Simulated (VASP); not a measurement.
# Timings for SnN2H8F6: PBE and r²SCAN

The system is a crystal of composition SnN2H8F6. A run at the r²SCAN level (17 atoms, 4×4×4 k mesh) needed 13 min in VASP, with 1 MPI rank on an Intel Xeon Platinum 8259CL (Cascade Lake).

Cell: 17 atoms, space group P-3m1, edges of 6.286, 6.286 and 4.841 Å, angles of 90°, 90° and 120°, 9.75 Å³ per atom. Single points with forces and stress, run with VASP 6.6.1. Settings: plane waves to 520 eV with PAW (F, H, N, Sn_d); a 4×4×4 k mesh; no spin polarisation. Hardware for each run: 1 MPI rank on an Intel Xeon Platinum 8259CL (Cascade Lake).
- PBE: 2.5 min; gap 5.10 eV, pressure −0.2 GPa, largest force 0.116 eV/Å
- r²SCAN (also field gradients): 13 min; gap 5.89 eV, pressure −4.1 GPa, largest force 0.286 eV/Å

No ratio is drawn from the two times, since the runs differ in settings. The gap is 0.79 eV wider with r²SCAN than with PBE.

The r²SCAN run was launched with `mpirun -np 1 vasp_std > vasp.out`.

Each time is the wall time of a single run on a host shared with other jobs, which makes it rough. Gaps are read on the k mesh, which can miss the band edges. Results belong to these settings; their convergence is not shown here.
